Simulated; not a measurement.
# What PBE and HSE06 cost for Li2AgF3

The system is a crystal of composition Li2AgF3. A run at the HSE06 level (6 atoms, 6×6×2 k mesh) finished in 31 s, on 4 threads of an Arm Neoverse V1. Every run below took under a minute.

Cell: 6 atoms, space group P-3m1, edges of 2.894, 2.894 and 8.063 Å, angles of 90°, 90° and 120°, 9.74 Å³ per atom. Single points with forces, stress and bands on a path, computed with an electronic-structure code. Settings: no spin polarisation. Hardware for each run: 4 threads of an Arm Neoverse V1.

| Method | Basis | k mesh | Gap (eV) | Pressure (GPa) | Largest force (eV/Å) | Wall time | Notes |
| --- | --- | --- | --- | --- | --- | --- | --- |
| PBE | PAW, 420 eV | 12×12×4 | 2.16 | 6.1 | 0.166 | 3.0 s | also fields on a grid |
| r²SCAN | PAW, 500 eV | 12×12×4 | 2.63 | 1.4 | 0.008 | 4.7 s |  |
| HF | PAW, 420 eV | 6×6×2 | 13.45 | 6.2 | 0.166 | 35 s | also fields on a grid |
| HSE06 | PAW, 420 eV | 6×6×2 | 3.95 | 3.2 | 0.059 | 31 s |  |
| PBE0 | PAW, 420 eV | 6×6×2 | 4.72 | 3.1 | 0.068 | 29 s | also fields on a grid |

At the same numerical settings on the same kind of machine, PBE0 took about 0.82 times as long as HF. A ratio under one can come from fewer iterations or a quieter host. No ratio to HF is drawn for HSE06, since the runs differ in settings.

Starting cell: 6 atoms, space group P-3m1, edges of 2.919, 2.919 and 8.146 Å, angles of 90°, 90° and 120°, 10.02 Å³ per atom. Relaxations of cell and atoms, computed with an electronic-structure code. Settings: a 12×12×4 k mesh; no spin polarisation. Each one ran with 4 threads of an Arm Neoverse V1.

| Method | Basis | Relaxed volume (Å³/atom) | Gap (eV) | Wall time | Notes |
| --- | --- | --- | --- | --- | --- |
| PBE-D4 | PAW, 420 eV | 10.21 | 2.08 | 14 s | also fields on a grid |
| r²SCAN+rVV10 | PAW, 500 eV | 9.74 | 2.60 | 19 s |  |

No ratio is drawn from the two times, since the runs differ in settings.

The HSE06 run was launched with `dft run input.yaml --threads 4 --pin off --max-ram 5529MiB --backend cpu --events-out ev --progress --plain --runs-dir out`.

Each time is the wall time of a single run on a shared host, where other jobs can slow it. The times of the program are those of a development build of December 2026. Gaps are read on the k mesh, which can miss the band edges. The results hold for the settings shown, and need not be converged.
